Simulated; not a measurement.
The cost of calculations on C3H9AlF3OP

C3H9AlF3OP has 18 atoms, and is taken here with a charge of −1 and with spin multiplicity 2. A run at the PBE0-D4/def2-SVP level (179 basis functions) finished in 19 s, on 4 threads of an Intel Xeon at 2.5 GHz. Every run below took under a minute.

Neighbour distances include: P–O 1.56 Å, Al–F 1.68 to 1.72 Å, Al–O 1.86 Å, C–P 1.81 Å. Single points, run with an electronic-structure code. Settings: def2-SVP (179 functions); unrestricted; no search from other starts. Each run used 4 threads of an Intel Xeon at 2.5 GHz.

Method   Energy (hartree)  Wall time  Notes
BLYP-D4  −1077.89495       8.5 s      started from an earlier run
PBE-D4   −1077.17082       9.0 s      started from an earlier run
PBE0-D4  −1077.24313       19 s

No ratio to PBE-D4 is drawn for PBE0-D4, since the runs differ in settings. The highest filled level lies above zero in at least one run, where the extra charge is then held only by the finite basis.

The PBE0-D4 run was launched with:
    dft run in.yaml --threads 4 --pin off --events-out ev --progress --plain --max-ram 4787MiB

Times are wall-clock times, each measured once on a shared host, where other jobs can slow it. The times of the program are those of a development build of December 2026. The results hold for the settings shown, and need not be converged.
